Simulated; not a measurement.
# SnH4O2Cl4 at 3 levels of theory: results, times and hardware

SnH4O2Cl4 has 11 atoms, and is taken here with a charge of +1 and with spin multiplicity 2. A run at the PBE0-D4/def2-TZVP level (284 basis functions) took 24 s, on 4 threads of an AMD EPYC 7B13 (Zen 3).

Neighbour distances: Sn–Cl 2.36 to 2.39 Å, Sn–O 2.33 to 2.34 Å, O–H 0.97 Å. Single points, computed with an electronic-structure code. Settings: def2-TZVP (284 functions); unrestricted; no search from other starts; core potential. Hardware for each run: 4 threads of an AMD EPYC 7B13 (Zen 3).

| Method | Energy (hartree) | Wall time | Notes |
| --- | --- | --- | --- |
| PBE-D4 | −2207.02106 | 8.0 s | started from an earlier run |
| HF | −2203.33812 | 67 s | started from an earlier run |
| PBE0-D4 | −2207.14900 | 24 s |  |

No ratio to PBE-D4 is drawn for PBE0-D4, since the runs differ in settings.

The PBE0-D4 run was launched with `dft run in.yaml --threads 4 --pin off --events-out ev --progress --plain --max-ram 4787MiB`.

Each time is the wall time of a single run on a shared host, where other jobs can slow it. The times of the program are those of a development build of December 2026. The results hold for the settings shown, and need not be converged.
